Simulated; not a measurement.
GaSnH4F at 2 levels of theory: results, times and hardware

GaSnH4F (SMILES [F][GaH][SnH3]) has 7 atoms, and is taken here as neutral and with spin multiplicity 3, which need not be its ground state. A run at the PBE0/def2-TZVPD level (186 basis functions) took 10 s, on 2 threads of an Intel Xeon Platinum 8259CL (Cascade Lake).

Neighbour distances: Ga–Sn 2.61 Å, Ga–F 1.76 Å, Sn–H 1.71 Å, Ga–H 1.57 Å. Single point, run with an electronic-structure code. Settings: def2-TZVPD (186 functions); unrestricted; core potential. PBE0 took 10 s on 2 threads of an Intel Xeon Platinum 8259CL (Cascade Lake). Result: energy −2240.98561 hartree.

Another geometry was used too. Neighbour distances: Ga–Sn 2.61 Å, Ga–F 1.75 Å, Sn–H 1.68 Å, Ga–H 1.57 Å. Single point, run with an electronic-structure code. Settings: def2-SVP (92 functions); unrestricted; no search from other starts; core potential. r²SCAN-D4 took 3.6 s on 2 threads of an Intel Xeon Platinum 8259CL (Cascade Lake). Result: energy −2240.97332 hartree.

The PBE0/def2-TZVPD run was launched with:
    dft run input.yaml --threads 2 --pin off --max-ram 4350MiB --events-out events.jsonl --progress --plain --runs-dir runs

Times are wall-clock times, each measured once on a shared host, where other jobs can slow it. The program was a development build of December 2026, and later builds may differ in speed. Unless noted, its times include a search for a lower state from other starts. The results hold for the settings shown, and need not be converged.
